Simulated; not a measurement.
# What HF and r²SCAN cost for CH5AlSb

CH5AlSb (SMILES [AlH2][CH2][SbH]) has 8 atoms, and is taken here as neutral and with spin multiplicity 2. A run at the r²SCAN-D4/def2-SVP level (83 basis functions) needed 2.4 s, on 2 threads of an Arm Neoverse V2. Every run below took under ten seconds.

Neighbour distances include: C–Sb 2.22 Å, Al–C 1.97 Å, Sb–H 1.76 Å, Al–H 1.55 to 1.56 Å. Single points, run with an electronic-structure code. Settings: unrestricted. Hardware for each run: 2 threads of an Arm Neoverse V2.
- r²SCAN-D4 (def2-SVP, 83 functions; no search from other starts; core potential): 2.4 s; energy −523.66881 hartree
- HF (STO-3G, 46 functions): 0.36 s; energy −6530.66363 hartree

No ratio is drawn from the two times, since the runs differ in settings.

The r²SCAN-D4/def2-SVP run was launched with `dft run input.yaml --threads 2 --pin off --max-ram 4350MiB --events-out events.jsonl --progress --plain --runs-dir runs`.

Each time is the wall time of a single run on a host shared with other jobs, which makes it rough. The times of the program are those of a development build of December 2026. Unless noted, its times include a search for a lower state from other starts. The results hold for the settings shown, and need not be converged.
